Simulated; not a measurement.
C3H10BNO2: results and run times by method

C3H10BNO2 (SMILES CC(CN)B(O)O) has 17 atoms, and is taken here as neutral and with spin multiplicity 1. A run at the r²SCAN-D4/def2-SVP level (148 basis functions) finished in 2.1 s, on 4 threads of an Arm Neoverse V1. Every run below took under ten seconds.

Neighbour distances include: C–N 1.46 Å, B–O 1.35 Å, C–C 1.53 to 1.54 Å, B–C 1.62 Å. Single points, run with an electronic-structure code. Each one ran with 4 threads of an Arm Neoverse V1.

Method     Basis                     Energy (hartree)  Wall time  Notes
r²SCAN-D4  def2-SVP (148 functions)  −350.05707        2.1 s      no search from other starts
HF         STO-3G (45 functions)     −343.95842        0.18 s

No cost ratio is given, since the runs differ in settings.

The r²SCAN-D4/def2-SVP run was launched with:
    dft run input.yaml --threads 4 --pin off --max-ram 7830MiB --events-out events.jsonl --progress --plain --runs-dir runs

Each time is the wall time of a single run on a host shared with other jobs, which makes it rough. The times of the program are those of a development build of December 2026. Unless noted, its times include a search for a lower state from other starts. Results belong to these settings; their convergence is not shown here.
